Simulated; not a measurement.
# Timings for C3H5AlO: LDA, CCSD(T) and more

C3H5AlO (SMILES O=[C]1C[CH2][AlH]1) has 10 atoms, and is taken here as neutral and with spin multiplicity 1. A run at the CCSD(T)/def2-TZVPP level (236 basis functions) needed 5.8 min, on 2 threads of an Intel Xeon Platinum 8259CL (Cascade Lake). Every run below took under ten minutes.

Neighbour distances include: Al–C 1.97 to 2.05 Å, C–O 1.20 Å, C–C 1.54 to 1.55 Å, Al–H 1.60 Å. Single points, run with an electronic-structure code. Each run used 2 threads of an Intel Xeon Platinum 8259CL (Cascade Lake).

| Method | Basis | Energy (hartree) | Correlation energy (hartree) | HOMO–LUMO gap (eV) | Dipole (D) | Wall time | Notes |
| --- | --- | --- | --- | --- | --- | --- | --- |
| LDA | def2-TZVPP (236 functions) | −432.33209 | – | 1.60 | – | 2.2 s |  |
| BLYP-D4 | def2-TZVPP (236 functions) | −434.96950 | – | 1.71 | – | 3.3 s |  |
| B97M-V | def2-TZVPP (236 functions) | −434.93833 | – | 2.12 | – | 13 s |  |
| r²SCAN-D4 | def2-TZVPP (236 functions) | −434.87744 | – | 2.03 | 2.58 | 8.0 s | also forces |
| HSE06-D4 | def2-TZVPP (236 functions) | −434.66346 | – | 2.99 | – | 5.5 s |  |
| PBE0-D4 | def2-TZVPP (236 functions) | −434.68003 | – | 3.76 | – | 4.9 s |  |
| r²SCAN0-D4 | def2-TZVPP (236 functions) | −434.84638 | – | 4.00 | – | 6.5 s |  |
| B2PLYP | def2-TZVPP (236 functions) | −434.73920 | – | – | – | 9.0 s | 9 frozen orbitals |
| MP2 | def2-QZVPP (448 functions) | −434.18682 | −0.84897 | – | – | 38 s | 9 frozen orbitals |
| RPA@PBE | def2-TZVPP (236 functions) | −434.56340 | −1.29909 | – | – | 9.5 s | 9 frozen orbitals |
| CCSD(T) | def2-TZVPP (236 functions) | −434.18479 | −0.86251 | – | – | 5.8 min | 9 frozen orbitals |

With matching settings and hardware, B2PLYP/def2-TZVPP took about 4.2 times as long as LDA/def2-TZVPP, RPA@PBE/def2-TZVPP about 4.4 times and CCSD(T)/def2-TZVPP about 160 times. No ratio to LDA/def2-TZVPP is drawn for r²SCAN-D4/def2-TZVPP or MP2/def2-QZVPP, since the runs differ in settings.

The CCSD(T)/def2-TZVPP run was launched with `dft run in.yaml --threads 2 --pin off --events-out ev --progress --plain --max-ram 4352MiB`.

Each time is the wall time of a single run on a host shared with other jobs, which makes it rough. The program was a development build of December 2026, and later builds may differ in speed. Unless noted, its times include a search for a lower state from other starts. Results belong to these settings; their convergence is not shown here.
